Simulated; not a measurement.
# The cost of calculations on Ga2BiAs

The system is a crystal of composition Ga2BiAs. A run at the HSE06 level (4 atoms, 4×4×2 k mesh) finished in 22 s, on 4 threads of an Arm Neoverse V2.

Cell: 4 atoms, space group P-4m2, edges of 4.245, 4.245 and 6.029 Å, angles of 90°, 27.16 Å³ per atom. Single points with forces and stress, run with an electronic-structure code. Settings: no spin polarisation.
- PBE (plane waves to 420 eV with PAW; 4×4×4 mesh): 1.5 s on 4 threads of an Arm Neoverse V2; no gap, pressure 2.5 GPa, largest force 0.084 eV/Å
- r²SCAN (plane waves to 500 eV with PAW; 6×6×4 mesh): 10 s on 2 threads of an AMD EPYC 7R43 (Zen 3); no gap, pressure 0.0 GPa, largest force 0.000 eV/Å
- HSE06 (plane waves to 420 eV with PAW; 4×4×2 mesh; also fields on a grid): 22 s on 4 threads of an Arm Neoverse V2; no gap, pressure 0.6 GPa, largest force 0.022 eV/Å

No ratio to PBE is drawn for r²SCAN or HSE06, since the runs differ in hardware or settings.

Starting cell: 4 atoms, space group P-4m2, edges of 4.300, 4.300 and 6.146 Å, angles of 90°, 28.41 Å³ per atom. Relaxations of cell and atoms, computed with an electronic-structure code. Further output: fields on a grid. Settings: a 12×12×8 k mesh; no spin polarisation.
- PBE (plane waves to 420 eV with PAW): 4.3 min on 1 thread of an Arm Neoverse V1; relaxed volume 28.38 Å³/atom, no gap
- r²SCAN (plane waves to 500 eV with PAW): 12 min on 1 thread of an Arm Neoverse V2; relaxed volume 27.14 Å³/atom, no gap

No cost ratio is given, since the runs differ in hardware and settings.

The HSE06 run was launched with `dft run input.yaml --threads 4 --pin off --max-ram 3686MiB --backend cpu --events-out ev --progress --plain --runs-dir out`.

Each time is the wall time of a single run on a shared host, where other jobs can slow it. The times of the program are those of a development build of December 2026. The 4×4×2 mesh is coarse, and a denser one would cost more. Results belong to these settings; their convergence is not shown here.
